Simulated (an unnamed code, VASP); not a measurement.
# Ba3Hf2O7 at 2 levels of theory: results, times and hardware

The system is a slab of composition Ba3Hf2O7. A relaxation of the atoms at the r²SCAN level (12 atoms, 6×6×1 k mesh) took 44 s in the unnamed code, on 4 threads of an AMD EPYC 9R45 (Zen 5).

Starting cell: 12 atoms, edges of 4.177, 4.177 and 22.355 Å, angles of 90°. Relaxation of the atoms, run with the unnamed code. Further output: fields on a grid. Settings: plane waves to 500 eV with PAW (an earlier set); a 6×6×1 k mesh; no spin polarisation. r²SCAN took 44 s on 4 threads of an AMD EPYC 9R45 (Zen 5). Result: gap 3.39 eV.

Another structure of this composition, at the start: 12 atoms, edges of 4.206, 4.206 and 22.413 Å, angles of 90°. Relaxation of the atoms, computed with VASP 6.6.1. Settings: plane waves to 520 eV with PAW (Ba_sv, Hf_pv, O); a 6×6×1 k mesh; no spin polarisation; PBE. Result: gap 2.78 eV.

The r²SCAN run was launched with `dft run input.yaml --threads 4 --pin off --max-ram 10240MiB --backend cpu --events-out ev --progress --plain --runs-dir out`.

Times are wall-clock times, each measured once on a host shared with other jobs, which makes it rough. The unnamed code was a development build of December 2026, and later builds may differ in speed. Gaps lie between the cell's highest filled and lowest empty level on the k mesh. The results hold for the settings shown, and need not be converged.
